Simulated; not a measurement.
# Timings for WSO3: BLYP, CCSD(T) and more

WSO3 has 5 atoms, and is taken here with a charge of −2 and with spin multiplicity 1. A run at the CCSD(T)/def2-SVPD level (131 basis functions) took 22 s, on 4 threads of an Arm Neoverse V1, building on an earlier run. Every run below took under a minute.

Neighbour distances: W–S 2.33 Å, W–O 1.79 Å. Single points, computed with an electronic-structure code. Settings: no search from other starts; core potential; started from an earlier run. Hardware for each run: 4 threads of an Arm Neoverse V1.

| Method | Basis | Energy (hartree) | Correlation energy (hartree) | HOMO–LUMO gap (eV) | Wall time | Notes |
| --- | --- | --- | --- | --- | --- | --- |
| BLYP-D4 | def2-TZVPD (209 functions) | −691.30789 | – | 2.20 | 2.4 s |  |
| revPBE-D4 | def2-TZVPD (209 functions) | −691.26445 | – | 2.18 | 2.1 s |  |
| r²SCAN-D4 | def2-TZVPD (209 functions) | −691.21815 | – | 2.91 | 4.5 s |  |
| HF | def2-TZVPD (209 functions) | −688.73400 | – | 7.19 | 1.6 s |  |
| HSE06-D4 | def2-TZVPD (209 functions) | −690.88986 | – | 3.08 | 2.7 s |  |
| PBE0-D4 | def2-TZVPD (209 functions) | −690.90730 | – | 3.71 | 3.0 s |  |
| r²SCAN0-D4 | def2-TZVPD (209 functions) | −691.08483 | – | 4.12 | 4.9 s |  |
| PBE-QIDH | def2-TZVPD (209 functions) | −690.66730 | – | – | 5.5 s | 8 frozen orbitals |
| MP2 | def2-TZVPD (209 functions) | −690.12253 | −1.38852 | – | 2.6 s | 8 frozen orbitals |
| RPA@PBE | def2-TZVPD (209 functions) | −690.59107 | −1.95319 | – | 5.5 s | 8 frozen orbitals |
| CCSD(T) | def2-SVPD (131 functions) | −689.48084 | −1.17170 | – | 22 s | 8 frozen orbitals |

No ratio to BLYP-D4/def2-TZVPD is drawn for the higher levels, because of different settings or a start from an earlier run. The highest filled level lies above zero in at least one run, where the extra charge is then held only by the finite basis.

The CCSD(T)/def2-SVPD run was launched with `dft run in.yaml --threads 4 --pin off --events-out ev --progress --plain --max-ram 3916MiB`.

Each time is the wall time of a single run on a shared host, where other jobs can slow it. The program was a development build of December 2026, and later builds may differ in speed. The results hold for the settings shown, and need not be converged.
